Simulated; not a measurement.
# How long does PBE0 take for Na4H4?

Na4H4 has 8 atoms, and is taken here as neutral and with spin multiplicity 3, which need not be its ground state. A run at the PBE0-D4/def2-TZVP level (152 basis functions) needed 35 s, on 4 threads of an Intel Xeon at 2.5 GHz. Every run below took under a minute.

Neighbour distances: Na–Na 3.63 to 3.64 Å, Na–H 2.04 Å. Single points, computed with an electronic-structure code. Settings: def2-TZVP (152 functions); unrestricted; no search from other starts. Hardware for each run: 4 threads of an Intel Xeon at 2.5 GHz.
- PBE-D4 (started from an earlier run): 16 s; energy −650.94839 hartree
- r²SCAN-D4 (started from an earlier run): 14 s; energy −651.29001 hartree
- PBE0-D4: 35 s; energy −650.99149 hartree

No ratio to PBE-D4 is drawn for r²SCAN-D4 or PBE0-D4, because of different settings or a start from an earlier run.

The PBE0-D4 run was launched with `dft run in.yaml --threads 4 --pin off --events-out ev --progress --plain --max-ram 3916MiB`.

Each time is the wall time of a single run on a host shared with other jobs, which makes it rough. The program was a development build of December 2026, and later builds may differ in speed. Results belong to these settings; their convergence is not shown here.
